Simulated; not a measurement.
How long does r²SCAN take for Sb2Te4O?

The system is a crystal of composition Sb2Te4O. A run at the r²SCAN level (7 atoms, 8×8×4 k mesh) took 28 s, on 1 thread of an Intel Xeon 6975P-C (Granite Rapids). Every run below took under five minutes.

Cell: 7 atoms, space group P4/mmm, edges of 4.601, 4.601 and 10.464 Å, angles of 90°, 31.64 Å³ per atom. Single points with forces and stress, computed with an electronic-structure code. Settings: an 8×8×4 k mesh; no spin polarisation. Each one ran with 1 thread of an Intel Xeon 6975P-C (Granite Rapids).

Method  Basis        Gap (eV)  Pressure (GPa)  Largest force (eV/Å)  Wall time  Notes
PBE     PAW, 420 eV  none      0.0             0.003                 90 s       also bands on a path, DOS, Bader charges and populations
r²SCAN  PAW, 500 eV  none      −0.9            0.212                 28 s

No cost ratio is given, since the runs differ in settings.

The r²SCAN run was launched with:
    dft run input.yaml --threads 1 --pin off --max-ram 2560MiB --backend cpu --events-out ev --progress --plain --runs-dir out

Each time is the wall time of a single run on a host shared with other jobs, which makes it rough. The program was a development build of December 2026, and later builds may differ in speed. Results belong to these settings; their convergence is not shown here.
